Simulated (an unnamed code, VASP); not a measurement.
# CrAl4 at 2 levels of theory: results, times and hardware

The system is a crystal of composition CrAl4. A run at the r²SCAN level (15 atoms, 5×5×4 k mesh) needed 14 min in VASP, with 1 MPI rank on an Intel Xeon 6975P-C (Granite Rapids).

Starting cell: 15 atoms, space group Cm, edges of 9.080, 9.080 and 5.111 Å, angles of 92.9°, 92.9° and 147°, 15.05 Å³ per atom. Relaxation of cell and atoms, computed with the unnamed code. Further output: populations. Settings: plane waves to 420 eV with PAW; an 8×8×8 k mesh; spin-polarised; PBE-D3(BJ) on 4 threads of an Intel Xeon Platinum 8488C (Sapphire Rapids). Result: relaxed volume 14.46 Å³/atom, no gap, net moment 0.55 μB.

Another cell: 15 atoms, space group Cm, edges of 5.178, 9.116 and 5.131 Å, angles of 87.1°, 79.6° and 73.5°, 15.23 Å³ per atom. Single point with forces and stress, run with VASP 6.6.1. Settings: plane waves to 520 eV with PAW (Al, Cr_pv); a 5×5×4 k mesh; no spin polarisation. r²SCAN took 14 min with 1 MPI rank on an Intel Xeon 6975P-C (Granite Rapids). Result: no gap, pressure −4.9 GPa, largest force 0.278 eV/Å.

The time of r²SCAN includes a first step with PBE, which took 4.2 min.

Each step of the r²SCAN run was launched with `mpirun -np 1 vasp_std > vasp.out`.

Each time is the wall time of a single run on a host shared with other jobs, which makes it rough. The unnamed code was a development build of December 2026. The results hold for the settings shown, and need not be converged.
